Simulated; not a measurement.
# CH4FNSi: results and run times by method

CH4FNSi (SMILES FC1N[SiH2]1) has 8 atoms, and is taken here as neutral and with spin multiplicity 1. A run at the CCSD(T)/def2-TZVPP level (191 basis functions) took 60 s, on 2 threads of an Arm Neoverse V1. Every run below took under five minutes.

Neighbour distances include: Si–N 1.71 Å, Si–C 1.85 Å, C–F 1.38 Å, C–N 1.42 Å. Single points, run with an electronic-structure code. Hardware for each run: 2 threads of an Arm Neoverse V1.

| Method | Basis | Energy (hartree) | Correlation energy (hartree) | HOMO–LUMO gap (eV) | Dipole (D) | Wall time | Notes |
| --- | --- | --- | --- | --- | --- | --- | --- |
| BLYP-D4 | def2-TZVPP (191 functions) | −484.61585 | – | 4.93 | – | 2.2 s |  |
| revPBE-D4 | def2-TZVPP (191 functions) | −484.54519 | – | 4.98 | – | 2.4 s |  |
| B97M-V | def2-TZVPP (191 functions) | −484.52921 | – | 5.42 | – | 9.5 s |  |
| r²SCAN-D4 | def2-TZVPP (191 functions) | −484.52902 | – | 5.50 | 2.49 | 5.5 s | also forces |
| BHLYP-D4 | def2-TZVPP (191 functions) | −484.55862 | – | 9.10 | – | 2.8 s |  |
| HSE06-D4 | def2-TZVPP (191 functions) | −484.30998 | – | 6.31 | – | 3.8 s |  |
| PBE0-D4 | def2-TZVPP (191 functions) | −484.32586 | – | 7.09 | – | 3.7 s |  |
| PBE-QIDH | def2-TZVPP (191 functions) | −484.20762 | – | – | – | 5.0 s | 8 frozen orbitals |
| MP2 | def2-QZVPP (361 functions) | −483.87939 | −0.80049 | – | – | 16 s | 8 frozen orbitals |
| RPA@PBE | def2-TZVPP (191 functions) | −484.20112 | −1.19336 | – | – | 5.5 s | 8 frozen orbitals |
| CCSD(T) | def2-TZVPP (191 functions) | −483.85766 | −0.79702 | – | – | 60 s | 8 frozen orbitals |

At the same numerical settings on the same kind of machine, PBE-QIDH/def2-TZVPP took about 2.2 times as long as BLYP-D4/def2-TZVPP, RPA@PBE/def2-TZVPP about 2.5 times and CCSD(T)/def2-TZVPP about 27 times. No ratio to BLYP-D4/def2-TZVPP is drawn for r²SCAN-D4/def2-TZVPP or MP2/def2-QZVPP, since the runs differ in settings.

The CCSD(T)/def2-TZVPP run was launched with `dft run in.yaml --threads 2 --pin off --events-out ev --progress --plain --max-ram 4352MiB`.

Each time is the wall time of a single run on a shared host, where other jobs can slow it. The times of the program are those of a development build of December 2026. Unless noted, its times include a search for a lower state from other starts. The results hold for the settings shown, and need not be converged.
